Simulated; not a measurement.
What r²SCAN and PBE0 cost for CaGeNBr

CaGeNBr (SMILES [Ge-]#[N+][Ca][Br]) has 4 atoms, and is taken here as neutral and with spin multiplicity 3, which need not be its ground state. A run at the PBE0/def2-TZVPD level (184 basis functions) needed 51 s, on 2 threads of an Intel Xeon Platinum 8488C (Sapphire Rapids). Every run below took under a minute.

Neighbour distances: Ca–Br 2.64 Å, Ge–N 1.70 Å, Ca–N 2.15 Å. Single point, computed with an electronic-structure code. Settings: def2-TZVPD (184 functions); unrestricted. PBE0 took 51 s on 2 threads of an Intel Xeon Platinum 8488C (Sapphire Rapids). Result: energy −5382.71777 hartree.

Another geometry was used too. Neighbour distances: Ca–Br 2.55 Å, Ge–N 1.64 Å, Ca–N 2.09 Å. Single point, computed with an electronic-structure code. Settings: def2-SVP (102 functions); unrestricted; no search from other starts. r²SCAN-D4 took 14 s on 2 threads of an Intel Xeon Platinum 8488C (Sapphire Rapids). Result: energy −5382.70383 hartree.

The PBE0/def2-TZVPD run was launched with:
    dft run input.yaml --threads 2 --pin off --max-ram 4350MiB --events-out events.jsonl --progress --plain --runs-dir runs

Times are wall-clock times, each measured once on a host shared with other jobs, which makes it rough. The program was a development build of December 2026, and later builds may differ in speed. Unless noted, its times include a search for a lower state from other starts. The results hold for the settings shown, and need not be converged.
